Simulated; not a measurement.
C2H7FSi at 2 levels of theory: results, times and hardware

C2H7FSi has 11 atoms, and is taken here as neutral and with spin multiplicity 1. A geometry optimisation at the B3LYP-D4/def2-SVP level (95 basis functions) finished in 23 s, on 2 threads of an Arm Neoverse V1. Every run below took under a minute.

Neighbour distances at the start: Si–F 1.65 Å, Si–C 1.91 Å, C–H 1.10 to 1.11 Å. No bond of normal length joins CH3FSi and CH4, which come within 2.54 Å. Geometry optimisation, run with an electronic-structure code. Settings: def2-SVP (95 functions). B3LYP-D4 took 23 s on 2 threads of an Arm Neoverse V1. Result: energy −469.57829 hartree, dipole 1.47 D.

Neighbour distances at the start: Si–F 1.65 Å, Si–C 1.92 Å, C–H 1.10 to 1.11 Å. No bond of normal length joins CH3FSi and CH4, which come within 2.61 Å. Geometry optimisation, run with an electronic-structure code. Settings: 6-31G* (78 functions). PBE-D4 took 48 s on 1 thread of an Arm Neoverse V1. Result: energy −469.38797 hartree, dipole 1.49 D.

The B3LYP-D4/def2-SVP run was launched with:
    dft run input.yaml --threads 2 --pin off --max-ram 3072MiB --backend cpu --events-out ev --progress --plain --runs-dir out

Times are wall-clock times, each measured once on a host shared with other jobs, which makes it rough. The times of the program are those of a development build of December 2026. Unless noted, its times include a search for a lower state from other starts. The results hold for the settings shown, and need not be converged.
